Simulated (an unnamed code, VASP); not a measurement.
# LaF at 3 levels of theory: results, times and hardware

The system is a crystal of composition LaF.

Cell: 2 atoms, space group Fm-3m, edges of 3.768 Å, angles of 60°, 18.91 Å³ per atom. Single points, computed with VASP 6.6.1. Settings: plane waves to 600 eV with PAW (F, La); an 18×18×18 k mesh; no spin polarisation. Hardware for each run: 1 MPI rank on an AMD EPYC (Zen 5).

| Method | Gap (eV) | Pressure (GPa) | Wall time |
| --- | --- | --- | --- |
| PBE | none | −0.3 | 1.7 min |
| RPBE | none | 2.5 | 96 s |

Another cell: 2 atoms, space group Fm-3m, edges of 4.021 Å, angles of 60°, 22.99 Å³ per atom. Single point with forces, stress and fields on a grid, computed with the unnamed code. Settings: plane waves to 500 eV with PAW; a 6×6×6 k mesh; no spin polarisation; r²SCAN on 1 thread of an Intel Xeon 6975P-C (Granite Rapids). Result: no gap, pressure −9.5 GPa.

The r²SCAN run was launched with `dft run input.yaml --threads 1 --pin off --max-ram 2560MiB --backend cpu --events-out ev --progress --plain --runs-dir out`.

Times are wall-clock times, each measured once on a host shared with other jobs, which makes it rough. The unnamed code was a development build of December 2026. The results hold for the settings shown, and need not be converged.
